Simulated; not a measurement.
C6H3N3: results and run times by method

C6H3N3 (SMILES N#Cc1ccn(C#N)c1) has 12 atoms, and is taken here as neutral and with spin multiplicity 1. A run at the CCSD(T)/def2-SVP level (141 basis functions) finished in 33 s, on 2 threads of an Intel Xeon Platinum 8488C (Sapphire Rapids).

Neighbour distances: C–N 1.16 to 1.40 Å, C–C 1.37 to 1.44 Å, C–H 1.09 Å. Single points, computed with an electronic-structure code. Hardware for each run: 2 threads of an Intel Xeon Platinum 8488C (Sapphire Rapids).

Method   Basis                       Energy (hartree)  Correlation energy (hartree)  Wall time  Notes
MP2      def2-TZVPP (321 functions)  −393.88169        −1.48853                      13 s       9 frozen orbitals
CCSD(T)  def2-SVP (141 functions)    −393.26128        −1.31096                      33 s       9 frozen orbitals

No cost ratio is given, since the runs differ in settings.

Another geometry was used too. Neighbour distances: C–N 1.14 to 1.38 Å, C–C 1.36 to 1.43 Å, C–H 1.07 Å. Single point, run with an electronic-structure code. Settings: def2-SVP (141 functions); no search from other starts. r²SCAN-D4 took 1.9 s on 2 threads of an Intel Xeon Platinum 8488C (Sapphire Rapids). Result: energy −394.11664 hartree, HOMO–LUMO gap 4.60 eV.

The CCSD(T)/def2-SVP run was launched with:
    dft run input.yaml --threads 2 --pin off --max-ram 5220MiB --events-out events.jsonl --progress --plain --runs-dir runs

Each time is the wall time of a single run on a host shared with other jobs, which makes it rough. The program was a development build of December 2026, and later builds may differ in speed. Unless noted, its times include a search for a lower state from other starts. The results hold for the settings shown, and need not be converged.
